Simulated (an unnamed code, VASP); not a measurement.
# What PBE and r²SCAN cost for CdO3

The system is a crystal of composition CdO3. A relaxation of cell and atoms at the r²SCAN level (4 atoms, 6×6×4 k mesh) needed 8.8 min in VASP, with 1 MPI rank on an AMD EPYC (Zen 5).

Starting cell: 4 atoms, space group P6/mmm, edges of 3.762, 3.762 and 3.971 Å, angles of 90°, 90° and 120°, 12.17 Å³ per atom. Relaxation of cell and atoms, run with VASP 6.6.1. Settings: plane waves to 660 eV with PAW (Cd, O); a 6×6×4 k mesh; no spin polarisation. r²SCAN took 8.8 min with 1 MPI rank on an AMD EPYC (Zen 5). Result: relaxed volume 13.53 Å³/atom, no gap.

The time of r²SCAN includes a first relaxation with PBE, which took 2.0 min.

Starting cell: 4 atoms, space group P6/mmm, edges of 4.037, 4.037 and 4.312 Å, angles of 90°, 90° and 120°, 15.21 Å³ per atom. Relaxation of cell and atoms, computed with the unnamed code. Settings: plane waves to 420 eV with PAW; a 6×6×5 k mesh; no spin polarisation. PBE result: relaxed volume 11.22 Å³/atom, no gap.

Each step of the r²SCAN run was launched with `mpirun -np 1 vasp_std > vasp.out`.

Each time is the wall time of a single run on a shared host, where other jobs can slow it. The unnamed code was a development build of December 2026. Results belong to these settings; their convergence is not shown here.
